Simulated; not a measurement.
# How long does CCSD(T) take for Mg2HF?

Mg2HF (SMILES [F][Mg][MgH]) has 4 atoms, and is taken here as neutral and with spin multiplicity 1. A run at the CCSD(T)/def2-TZVPP level (109 basis functions) finished in 6.0 s, on 2 threads of an Arm Neoverse V1.

Neighbour distances: Mg–Mg 2.84 Å, Mg–F 1.77 Å, Mg–H 1.72 Å. Single points, computed with an electronic-structure code. Settings: def2-TZVPP (109 functions). Hardware for each run: 2 threads of an Arm Neoverse V1.

| Method | Energy (hartree) | Correlation energy (hartree) | HOMO–LUMO gap (eV) | Wall time | Notes |
| --- | --- | --- | --- | --- | --- |
| PBE-D4 | −500.35038 | – | – | 1.0 s |  |
| r²SCAN-D4 | −500.59530 | – | – | 2.3 s |  |
| B3LYP-D4 | −500.74401 | – | – | 1.2 s |  |
| PBE0-D4 | −500.38633 | – | 4.62 | 1.1 s |  |
| ωB97M-V | −500.64032 | – | – | 4.7 s |  |
| CCSD(T) | −500.02296 | −0.68602 | – | 6.0 s | 3 frozen orbitals |

On like hardware and at like settings, r²SCAN-D4 took about 2.3 times as long as PBE-D4, ωB97M-V about 4.7 times and CCSD(T) about 6.0 times.

The CCSD(T) run was launched with `dft run in.yaml --threads 2 --pin off --events-out ev --progress --plain --max-ram 4352MiB`.

Times are wall-clock times, each measured once on a host shared with other jobs, which makes it rough. The program was a development build of December 2026, and later builds may differ in speed. Unless noted, its times include a search for a lower state from other starts. The results hold for the settings shown, and need not be converged.
